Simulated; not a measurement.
# Timings for CH4BClSi: PBE, CCSD(T) and more

CH4BClSi (SMILES B=C[SiH2]Cl) has 8 atoms, and is taken here as neutral and with spin multiplicity 1. A run at the CCSD(T)/def2-TZVPP level (202 basis functions) needed 60 s, on 2 threads of an Arm Neoverse V1. Every run below took under five minutes.

Neighbour distances include: Si–Cl 2.08 Å, Si–C 1.83 Å, B–C 1.37 Å, Si–H 1.48 Å. Single points, computed with an electronic-structure code. Settings: def2-TZVPP (202 functions). Each one ran with 2 threads of an Arm Neoverse V1.
- PBE-D4: 2.3 s; energy −814.65996 hartree
- r²SCAN-D4: 5.5 s; energy −814.99743 hartree
- B3LYP-D4: 3.1 s; energy −815.15150 hartree
- PBE0-D4: 3.5 s; energy −814.73857 hartree, HOMO–LUMO gap 5.70 eV
- ωB97M-V: 11 s; energy −815.01817 hartree
- CCSD(T) (12 frozen orbitals): 60 s; energy −814.00026 hartree, correlation energy −0.63692 hartree

On like hardware and at like settings, r²SCAN-D4 took about 2.4 times as long as PBE-D4, ωB97M-V about 4.8 times and CCSD(T) about 26 times.

The CCSD(T) run was launched with `dft run in.yaml --threads 2 --pin off --events-out ev --progress --plain --max-ram 4352MiB`.

Times are wall-clock times, each measured once on a shared host, where other jobs can slow it. The times of the program are those of a development build of December 2026. Unless noted, its times include a search for a lower state from other starts. The results hold for the settings shown, and need not be converged.
